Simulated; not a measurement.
# What r²SCAN and CCSD(T) cost for C2H8GeO2Si

C2H8GeO2Si (SMILES CO[SiH]([GeH3])C=O) has 14 atoms, and is taken here as neutral and with spin multiplicity 1. A run at the CCSD(T)/def2-SVP level (146 basis functions) took 2.2 min, on 2 threads of an Intel Xeon at 2.5 GHz (Skylake/Cascade Lake). Every run below took under five minutes.

Neighbour distances include: Ge–Si 2.41 Å, Si–O 1.67 Å, Si–C 1.93 Å, C–O 1.21 to 1.41 Å. Single points, computed with an electronic-structure code. Hardware for each run: 2 threads of an Intel Xeon at 2.5 GHz (Skylake/Cascade Lake).

| Method | Basis | Energy (hartree) | Correlation energy (hartree) | Wall time | Notes |
| --- | --- | --- | --- | --- | --- |
| MP2 | def2-TZVPP (326 functions) | −2595.70883 | −1.17563 | 54 s | 18 frozen orbitals |
| CCSD(T) | def2-SVP (146 functions) | −2594.93423 | −1.04663 | 2.2 min | 18 frozen orbitals |

No cost ratio is given, since the runs differ in settings.

Another geometry was used too. Neighbour distances include: Ge–Si 2.31 Å, Si–O 1.62 Å, Si–C 1.93 Å, C–O 1.21 to 1.40 Å. Single point, run with an electronic-structure code. Settings: def2-SVP (146 functions); no search from other starts. r²SCAN-D4 took 8.1 s on 2 threads of an Intel Xeon at 2.5 GHz (Skylake/Cascade Lake). Result: energy −2597.27297 hartree, HOMO–LUMO gap 3.11 eV.

The CCSD(T)/def2-SVP run was launched with `dft run input.yaml --threads 2 --pin off --max-ram 5220MiB --events-out events.jsonl --progress --plain --runs-dir runs`.

Times are wall-clock times, each measured once on a host shared with other jobs, which makes it rough. The times of the program are those of a development build of December 2026. Unless noted, its times include a search for a lower state from other starts. Results belong to these settings; their convergence is not shown here.
